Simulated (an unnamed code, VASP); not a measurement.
# MoPt3: results and run times by method

The system is a crystal of composition MoPt3. A run at the r²SCAN level (4 atoms, 10×10×10 k mesh) needed 18 s in the unnamed code, on 1 thread of an Arm Neoverse V1.

Cell: 4 atoms, space group Pm-3m, edges of 3.980 Å, angles of 90°, 15.76 Å³ per atom. Single points with forces and stress, run with the unnamed code. Settings: a 10×10×10 k mesh; no spin polarisation. Each run used 1 thread of an Arm Neoverse V1.
- PBE (plane waves to 420 eV with PAW): 6.2 s; no gap, pressure −3.2 GPa
- PBEsol (plane waves to 420 eV with PAW): 6.6 s; no gap, pressure −12.6 GPa
- r²SCAN (plane waves to 500 eV with PAW): 18 s; no gap, pressure −8.4 GPa

No ratio to PBE is drawn for r²SCAN, since the runs differ in settings.

Starting cell: 4 atoms, space group Pm-3m, edges of 3.953 Å, angles of 90°, 15.45 Å³ per atom. Relaxation of cell and atoms, run with VASP 6.6.1. Settings: plane waves to 600 eV with PAW (Mo_sv, Pt); a 12×12×12 k mesh; no spin polarisation. r²SCAN result: relaxed volume 15.30 Å³/atom, no gap.

The r²SCAN (unnamed code) run was launched with `dft run input.yaml --threads 1 --pin off --max-ram 2560MiB --backend cpu --events-out ev --progress --plain --runs-dir out`.

Times are wall-clock times, each measured once on a shared host, where other jobs can slow it. The times of the unnamed code are those of a development build of December 2026. The results hold for the settings shown, and need not be converged.
